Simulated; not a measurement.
How long does r²SCAN take for C4H6BrNO?

C4H6BrNO (SMILES N#CCOCCBr) has 13 atoms, and is taken here as neutral and with spin multiplicity 1. A run at the r²SCAN-D4/def2-SVP level (146 basis functions) finished in 1.8 s, on 4 threads of an Arm Neoverse V2. Every run below took under ten seconds.

Neighbour distances include: C–Br 1.94 Å, C–O 1.41 Å, C–N 1.14 Å, C–C 1.45 to 1.51 Å. Single points, computed with an electronic-structure code. Each run used 4 threads of an Arm Neoverse V2.

Method     Basis                     Energy (hartree)  Wall time  Notes
r²SCAN-D4  def2-SVP (146 functions)  −2859.43049       1.8 s      no search from other starts
HF         STO-3G (54 functions)     −2825.34147       0.20 s

No ratio is drawn from the two times, since the runs differ in settings.

The r²SCAN-D4/def2-SVP run was launched with:
    dft run input.yaml --threads 4 --pin off --max-ram 7830MiB --events-out events.jsonl --progress --plain --runs-dir runs

Times are wall-clock times, each measured once on a shared host, where other jobs can slow it. The program was a development build of December 2026, and later builds may differ in speed. Unless noted, its times include a search for a lower state from other starts. Results belong to these settings; their convergence is not shown here.
